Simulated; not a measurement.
# What LDA and HSE06 cost for Si12N16O

The system is a supercell of composition Si12N16O with a charge of −2 per cell. A run at the HSE06 level (29 atoms, 1×1×1 shifted k mesh) needed 30 s, on one NVIDIA H100 GPU and 2 threads of an AMD EPYC 7R13 (Zen 3). Every run below took under a minute.

Cell: 29 atoms, edges of 7.664, 7.664 and 5.853 Å, angles of 90°, 90° and 120°, 10.27 Å³ per atom. Single points with forces, run with an electronic-structure code. Settings: a 1×1×1 shifted k mesh; no spin polarisation. Each run used one NVIDIA H100 GPU and 2 threads of an AMD EPYC 7R13 (Zen 3).

| Method | Basis | Gap (eV) | Largest force (eV/Å) | Wall time |
| --- | --- | --- | --- | --- |
| LDA | PAW, 420 eV | 4.02 | 0.468 | 9.7 s |
| PBEsol | PAW, 420 eV | 4.02 | 0.122 | 9.2 s |
| r²SCAN | PAW, 500 eV | 4.71 | 0.484 | 18 s |
| HSE06 | PAW, 420 eV | 5.62 | 0.671 | 30 s |

No ratio to LDA is drawn for r²SCAN or HSE06, because of different settings or a GPU on a shared host. The gap is 1.60 eV wider with HSE06 than with LDA.

Each time is the wall time of a single run on a shared host, where other jobs can slow it. Other jobs may have used the GPU too. The program was a development build of December 2026, and later builds may differ in speed. Gaps lie between the cell's highest filled and lowest empty level on the k mesh. The 1×1×1 mesh is coarse, and a denser one would cost more. Results belong to these settings; their convergence is not shown here.
